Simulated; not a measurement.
# Rb2NiF6: results and run times by method

The system is a crystal of composition Rb2NiF6. A run at the r²SCAN+U level (9 atoms, 4×4×4 k mesh) finished in 13 s, on 8 threads of an Arm Neoverse N1. Every run below took under a minute.

Cell: 9 atoms, space group Fm-3m, edges of 5.984 Å, angles of 60°, 16.83 Å³ per atom. Single points with forces, stress and populations, run with an electronic-structure code. Settings: a 4×4×4 k mesh; spin-polarised.

| Method | Basis | Gap (eV) | Pressure (GPa) | Largest force (eV/Å) | Wall time | Hardware | Notes |
| --- | --- | --- | --- | --- | --- | --- | --- |
| LDA+U | PAW, 420 eV | 2.45 | 3.0 | 1.570 | 2.0 s | 4 threads, Arm Neoverse V2 | U = 1 eV on Ni; total moment held |
| PBE | PAW, 420 eV | 2.37 | 10.1 | 2.560 | 16 s | 1 thread, Arm Neoverse V1 |  |
| r²SCAN+U | PAW, 500 eV | 3.69 | 6.5 | 2.001 | 13 s | 8 threads, Arm Neoverse N1 | U = 2.5 eV on Ni |

No ratio to PBE is drawn for r²SCAN+U, since the runs differ in hardware and settings. The forces show that the atoms are well away from equilibrium.

The r²SCAN+U run was launched with `dft run input.yaml --threads 8 --pin off --max-ram 12288MiB --backend cpu --events-out ev --progress --plain --runs-dir out`.

Each time is the wall time of a single run on a host shared with other jobs, which makes it rough. The times of the program are those of a development build of December 2026. Gaps are read on the k mesh, which can miss the band edges. Some runs may not have reached the lowest state. Results belong to these settings; their convergence is not shown here.
